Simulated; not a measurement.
C3H4O: results and run times by method

C3H4O has 8 atoms, and is taken here with a charge of +1 and with spin multiplicity 2. A run at the CCSD(T)/def2-TZVPP level (180 basis functions) needed 5.3 min, on 2 threads of an Intel Xeon Platinum 8488C (Sapphire Rapids).

Neighbour distances: C–O 1.31 Å, C–C 1.20 to 1.45 Å, O–H 0.96 Å, C–H 1.09 Å. Single points, run with an electronic-structure code. Settings: unrestricted. Each one ran with 2 threads of an Intel Xeon Platinum 8488C (Sapphire Rapids).

Method     Basis                       Energy (hartree)  Correlation energy (hartree)  Wall time  Notes
PBE-D4     def2-TZVPP (180 functions)  −191.38141        –                             3.2 s
r²SCAN-D4  def2-TZVPP (180 functions)  −191.50090        –                             4.6 s
B3LYP-D4   def2-TZVPP (180 functions)  −191.61674        –                             3.4 s
PBE0-D4    def2-TZVPP (180 functions)  −191.38454        –                             3.6 s
ωB97M-V    def2-TZVPP (180 functions)  −191.52889        –                             17 s
B2PLYP     def2-TZVPP (180 functions)  −191.44915        –                             7.0 s      4 frozen orbitals
MP2        def2-QZVPP (348 functions)  −191.20375        −0.70656                      32 s       4 frozen orbitals
CCSD(T)    def2-TZVPP (180 functions)  −191.20881        −0.72004                      5.3 min    4 frozen orbitals

No ratio to PBE-D4/def2-TZVPP is drawn for the higher levels, because of different settings or searches for a lower state.

The CCSD(T)/def2-TZVPP run was launched with:
    dft run in.yaml --threads 2 --pin off --events-out ev --progress --plain --max-ram 4352MiB

Times are wall-clock times, each measured once on a shared host, where other jobs can slow it. The program was a development build of December 2026, and later builds may differ in speed. Unless noted, its times include a search for a lower state from other starts. The results hold for the settings shown, and need not be converged.
